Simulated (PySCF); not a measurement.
# How long does PBE0 take for C7H8?

C7H8 (SMILES CC#CCC#CC) has 15 atoms, and is taken here as neutral and with spin multiplicity 1. An NMR calculation at the PBE0/pcSseg-1 level (159 basis functions) needed 29 s in PySCF, on 1 thread of an Arm Neoverse N1.

Neighbour distances: C–C 1.20 to 1.46 Å, C–H 1.09 to 1.10 Å. NMR calculations with field gradients, run with PySCF 2.14.0 (with in-house routines). Settings: density fitting. Each one ran with 1 thread of an Arm Neoverse N1.
- PBE0 (pcSseg-1, 159 functions): 29 s; mean C shielding 137.2 ppm, mean H shielding 29.45 ppm, HOMO–LUMO gap 8.28 eV
- ωB97X-D (pcseg-1, 138 functions): 27 s; mean C shielding 149.2 ppm, mean H shielding 29.76 ppm, HOMO–LUMO gap 11.92 eV

No ratio is drawn from the two times, since the runs differ in settings.

Times are wall-clock times, each measured once on a shared host, where other jobs can slow it. Results belong to these settings; their convergence is not shown here.
